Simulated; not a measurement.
# Li4: results and run times by method

Li4 has 4 atoms, and is taken here with a charge of −1 and with spin multiplicity 4, which need not be its ground state. A geometry optimisation at the PBE0/def2-TZVPD level (68 basis functions) finished in 11 s, on 4 threads of an Intel Xeon 6975P-C (Granite Rapids). Every run below took under a minute.

Neighbour distances at the start: Li–Li 3.00 to 3.09 Å. Geometry optimisation, computed with an electronic-structure code. Settings: def2-TZVPD (68 functions); unrestricted; no search from other starts. PBE0 took 11 s on 4 threads of an Intel Xeon 6975P-C (Granite Rapids). Result: energy −29.98668 hartree.

The geometry is the same as at the start above. Single point with forces, run with an electronic-structure code. Settings: def2-mTZVP (32 functions); unrestricted; no search from other starts. RPBE took 0.25 s on 4 threads of an Intel Xeon 6975P-C (Granite Rapids). Result: energy −30.06521 hartree.

The PBE0/def2-TZVPD run was launched with `dft run in.yaml --threads 4 --pin off --events-out ev --progress --plain --max-ram 3916MiB`.

Each time is the wall time of a single run on a host shared with other jobs, which makes it rough. The times of the program are those of a development build of December 2026. Results belong to these settings; their convergence is not shown here.
